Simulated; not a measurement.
Timings for CH2SeSi: PBE, CCSD(T) and more

CH2SeSi has 5 atoms, and is taken here as neutral and with spin multiplicity 1. A run at the CCSD(T)/def2-TZVPP level (149 basis functions) took 5.5 s, on 2 threads of an AMD EPYC 9R45 (Zen 5). Every run below took under ten seconds.

Neighbour distances: Si–Se 2.24 Å, C–Se 1.87 Å, Si–C 1.90 Å, Si–H 1.48 Å. Single points, run with an electronic-structure code. Settings: def2-TZVPP (149 functions). Each one ran with 2 threads of an AMD EPYC 9R45 (Zen 5).

Method     Energy (hartree)  Correlation energy (hartree)  HOMO–LUMO gap (eV)  Wall time  Notes
PBE-D4     −2729.70977       –                             –                   0.65 s
r²SCAN-D4  −2730.20163       –                             –                   1.3 s
B3LYP-D4   −2730.32354       –                             –                   0.90 s
PBE0-D4    −2729.80908       –                             3.48                0.90 s
ωB97M-V    −2730.08847       –                             –                   2.6 s
CCSD(T)    −2728.29577       −0.58308                      –                   5.5 s      15 frozen orbitals

On like hardware and at like settings, ωB97M-V took about 2.0 times as long as r²SCAN-D4, and CCSD(T) about 4.2 times. No ratio to r²SCAN-D4 is drawn for B3LYP-D4 or PBE0-D4, because of a very short run.

The CCSD(T) run was launched with:
    dft run in.yaml --threads 2 --pin off --events-out ev --progress --plain --max-ram 4352MiB

Each time is the wall time of a single run on a host shared with other jobs, which makes it rough. The program was a development build of December 2026, and later builds may differ in speed. Unless noted, its times include a search for a lower state from other starts. Results belong to these settings; their convergence is not shown here.
